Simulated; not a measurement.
# How long does r²SCAN take for Li2HgCd?

The system is a crystal of composition Li2HgCd. A relaxation of cell and atoms at the r²SCAN level (4 atoms, 12×12×12 k mesh) finished in 92 s, on 1 thread of an Arm Neoverse V1. Every run below took under five minutes.

Starting cell: 4 atoms, space group Fm-3m, edges of 4.757 Å, angles of 60°, 19.03 Å³ per atom. Relaxations of cell and atoms, run with an electronic-structure code. Settings: a 12×12×12 k mesh; no spin polarisation. Hardware for each run: 1 thread of an Arm Neoverse V1.

| Method | Basis | Relaxed volume (Å³/atom) | Gap (eV) | Wall time |
| --- | --- | --- | --- | --- |
| PBE | PAW, 420 eV | 18.34 | none | 37 s |
| r²SCAN | PAW, 500 eV | 17.62 | none | 92 s |

No cost ratio is given, since the runs differ in settings.

The r²SCAN run was launched with `dft run input.yaml --threads 1 --pin off --max-ram 2560MiB --backend cpu --events-out ev --progress --plain --runs-dir out`.

Times are wall-clock times, each measured once on a shared host, where other jobs can slow it. The times of the program are those of a development build of December 2026. Results belong to these settings; their convergence is not shown here.
